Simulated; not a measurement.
# CdNH2Br at 2 levels of theory: results, times and hardware

CdNH2Br has 5 atoms, and is taken here with a charge of −1 and with spin multiplicity 2. A run at the PBE0/def2-TZVPD level (152 basis functions) took 4.2 s, on 2 threads of an Arm Neoverse V2. Every run below took under a minute.

Neighbour distances: Cd–Br 2.41 Å, Cd–N 2.01 Å, N–H 1.02 Å. Single point, computed with an electronic-structure code. Settings: def2-TZVPD (152 functions); unrestricted; no search from other starts; core potential. PBE0 took 4.2 s on 2 threads of an Arm Neoverse V2. Result: energy −2797.58340 hartree.

Another geometry was used too. Neighbour distances: Cd–Br 2.41 Å, Cd–N 2.01 Å, N–H 1.01 Å. Single point, run with an electronic-structure code. Settings: STO-3G (52 functions); restricted open-shell. ωB97X took 17 s on 4 threads of an Arm Neoverse V2. Result: energy −8014.79756 hartree.

The PBE0/def2-TZVPD run was launched with `dft run input.yaml --threads 2 --pin off --max-ram 5220MiB --events-out events.jsonl --progress --plain --runs-dir runs`.

Times are wall-clock times, each measured once on a host shared with other jobs, which makes it rough. The program was a development build of December 2026, and later builds may differ in speed. Unless noted, its times include a search for a lower state from other starts. The results hold for the settings shown, and need not be converged.
